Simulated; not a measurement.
# BeBHS: results and run times by method

BeBHS (SMILES [Be]1[BH][S]1) has 4 atoms, and is taken here as neutral and with spin multiplicity 1. A run at the CCSD(T)/def2-TZVPP level (106 basis functions) took 9.0 s, on 1 thread of an Intel Xeon at 2.5 GHz (Skylake/Cascade Lake). Every run below took under ten seconds.

Neighbour distances: B–S 1.89 Å, Be–S 1.86 Å, Be–B 1.72 Å, B–H 1.19 Å. Single points, computed with an electronic-structure code. Each one ran with 1 thread of an Intel Xeon at 2.5 GHz (Skylake/Cascade Lake).

| Method | Basis | Energy (hartree) | Correlation energy (hartree) | HOMO–LUMO gap (eV) | Dipole (D) | Wall time | Notes |
| --- | --- | --- | --- | --- | --- | --- | --- |
| PBE0 | def2-TZVPD (114 functions) | −438.16813 | – | 3.75 | 2.54 | 5.4 s | also forces |
| CCSD(T) | def2-TZVPP (106 functions) | −437.79470 | −0.38047 | – | – | 9.0 s | 6 frozen orbitals |

No cost ratio is given, since the runs differ in settings.

Another geometry was used too. Neighbour distances: B–S 1.79 Å, Be–S 1.96 Å, Be–B 1.71 Å, B–H 1.17 Å. Single point, computed with an electronic-structure code. Settings: def2-SVP (46 functions); no search from other starts. r²SCAN-D4 took 1.8 s on 1 thread of an Intel Xeon at 2.5 GHz (Skylake/Cascade Lake). Result: energy −438.12972 hartree.

The CCSD(T)/def2-TZVPP run was launched with `dft run input.yaml --threads 1 --pin off --max-ram 2610MiB --events-out events.jsonl --progress --plain --runs-dir runs`.

Each time is the wall time of a single run on a host shared with other jobs, which makes it rough. The program was a development build of December 2026, and later builds may differ in speed. Unless noted, its times include a search for a lower state from other starts. Results belong to these settings; their convergence is not shown here.
